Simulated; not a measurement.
What wPBEh and B97 cost for CH4FNTe

CH4FNTe (SMILES NC(F)[TeH]) has 8 atoms, and is taken here as neutral and with spin multiplicity 3, which need not be its ground state. A run at the B97/STO-3G level (46 basis functions) finished in 4.7 s, on 2 threads of an AMD EPYC 9R45 (Zen 5).

Neighbour distances include: C–Te 2.23 Å, C–F 1.30 Å, C–N 1.16 Å, Te–H 1.83 Å. The geometry need not be a minimum. Single point with forces, run with an electronic-structure code. Settings: STO-3G (46 functions); unrestricted. B97 took 4.7 s on 2 threads of an AMD EPYC 9R45 (Zen 5). Result: energy −6741.15284 hartree, dipole 2.06 D.

Another geometry was used too. Neighbour distances include: C–Te 2.28 Å, C–F 1.22 Å, C–N 1.42 Å, Te–H 1.48 Å. The geometry need not be a minimum. Single point with forces, computed with an electronic-structure code. Settings: ANO-RCC-VTZP (214 functions); unrestricted. wPBEh took 16 s on 2 threads of an AMD EPYC 9R45 (Zen 5). Result: energy −6988.28715 hartree, dipole 1.09 D.

The B97/STO-3G run was launched with:
    dft run in.yaml --threads 2 --pin off --events-out ev --progress --plain --max-ram 4352MiB

Times are wall-clock times, each measured once on a shared host, where other jobs can slow it. The program was a development build of December 2026, and later builds may differ in speed. Unless noted, its times include a search for a lower state from other starts. Results belong to these settings; their convergence is not shown here.
